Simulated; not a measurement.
The cost of calculations on C2H5CuN2

C2H5CuN2 has 10 atoms, and is taken here as neutral and with spin multiplicity 3, which need not be its ground state. A run at the PBE0-D4/def2-TZVP level (199 basis functions) took 21 s, on 4 threads of an Arm Neoverse V1.

Neighbour distances include: Cu–N 1.81 to 1.82 Å, C–N 1.18 Å, C–C 1.45 Å, N–H 1.03 Å. Single points, computed with an electronic-structure code. Settings: def2-TZVP (199 functions); unrestricted; no search from other starts. Each run used 4 threads of an Arm Neoverse V1.

Method     Energy (hartree)  Wall time  Notes
PBE-D4     −1828.74272       9.5 s      started from an earlier run
r²SCAN-D4  −1829.08850       20 s       started from an earlier run
PBE0-D4    −1828.72898       21 s

No ratio to PBE-D4 is drawn for r²SCAN-D4 or PBE0-D4, because of different settings or a start from an earlier run.

The PBE0-D4 run was launched with:
    dft run in.yaml --threads 4 --pin off --events-out ev --progress --plain --max-ram 3916MiB

Times are wall-clock times, each measured once on a shared host, where other jobs can slow it. The program was a development build of December 2026, and later builds may differ in speed. The results hold for the settings shown, and need not be converged.
